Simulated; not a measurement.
# The cost of calculations on GeNH3O

GeNH3O (SMILES N[O][GeH]) has 6 atoms, and is taken here as neutral and with spin multiplicity 1. A run at the CCSD(T)/def2-TZVP level (128 basis functions) finished in 26 s, on 2 threads of an Arm Neoverse N1.

Neighbour distances: Ge–O 1.80 Å, N–O 1.44 Å, Ge–H 1.64 Å, N–H 1.02 Å. Single points, computed with an electronic-structure code. Hardware for each run: 2 threads of an Arm Neoverse N1.
- r²SCAN-D4 (def2-SVP, 75 functions; no search from other starts): 1.9 s; energy −2208.26886 hartree, HOMO–LUMO gap 2.58 eV
- HF (STO-3G, 31 functions): 0.18 s; energy −2180.99621 hartree

No cost ratio is given, since the runs differ in settings.

Another geometry was used too. Neighbour distances: Ge–O 1.80 Å, N–O 1.42 Å, Ge–H 1.61 Å, N–H 1.02 Å. Single point, computed with an electronic-structure code. Settings: def2-TZVP (128 functions). CCSD(T) (11 frozen orbitals) took 26 s on 2 threads of an Arm Neoverse N1. Result: energy −2207.12482 hartree, correlation energy −0.72097 hartree.

The CCSD(T)/def2-TZVP run was launched with `dft run input.yaml --threads 2 --pin off --max-ram 5220MiB --events-out events.jsonl --progress --plain --runs-dir runs`.

Each time is the wall time of a single run on a host shared with other jobs, which makes it rough. The program was a development build of December 2026, and later builds may differ in speed. Unless noted, its times include a search for a lower state from other starts. Results belong to these settings; their convergence is not shown here.
